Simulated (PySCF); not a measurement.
# How long does PBE0 take for C14H16?

C14H16 (SMILES CCCCc1cccc2ccccc12) has 30 atoms, and is taken here as neutral and with spin multiplicity 1. An NMR calculation at the PBE0/pcSseg-1 level (318 basis functions) took 59 s in PySCF, on 2 threads of an Intel Xeon Platinum 8581C (Emerald Rapids). Every run below took under a minute.

Neighbour distances: C–C 1.37 to 1.53 Å, C–H 1.09 to 1.10 Å. NMR calculations, run with PySCF 2.14.0 (with in-house routines). Settings: pcSseg-1 (318 functions); density fitting. Each run used 2 threads of an Intel Xeon Platinum 8581C (Emerald Rapids).

| Method | Mean C shielding (ppm) | Mean H shielding (ppm) | HOMO–LUMO gap (eV) | Wall time | Notes |
| --- | --- | --- | --- | --- | --- |
| PBE0 | 80.2 | 26.95 | 5.02 | 59 s | also field gradients |
| mPW1PW91 | 79.4 | 27.01 | 5.02 | 57 s |  |

No cost ratio is given, since the runs differ in settings.

Each time is the wall time of a single run on a shared host, where other jobs can slow it. Results belong to these settings; their convergence is not shown here.
